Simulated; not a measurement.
# What PBEsol and LC-ωPBE cost for BSiH3O4F2

BSiH3O4F2 has 11 atoms, and is taken here with a charge of +1 and with spin multiplicity 2. A run at the LC-ωPBE/STO-3G level (47 basis functions) finished in 6.5 s, on 4 threads of an Arm Neoverse V1. Every run below took under a minute.

Neighbour distances: Si–O 1.62 to 1.65 Å, B–F 1.32 to 1.33 Å, B–O 1.34 Å, O–H 0.96 Å. Single points, run with an electronic-structure code. Settings: unrestricted. Hardware for each run: 4 threads of an Arm Neoverse V1.
- PBEsol-D3(BJ) (6-31++G**, 166 functions): 17 s; energy −813.80937 hartree
- LC-ωPBE (STO-3G, 47 functions; also forces): 6.5 s; energy −805.45817 hartree

No ratio is drawn from the two times, since the runs differ in settings.

The LC-ωPBE/STO-3G run was launched with `dft run in.yaml --threads 4 --pin off --events-out ev --progress --plain --max-ram 11315MiB`.

Each time is the wall time of a single run on a shared host, where other jobs can slow it. The times of the program are those of a development build of December 2026. Unless noted, its times include a search for a lower state from other starts. The results hold for the settings shown, and need not be converged.
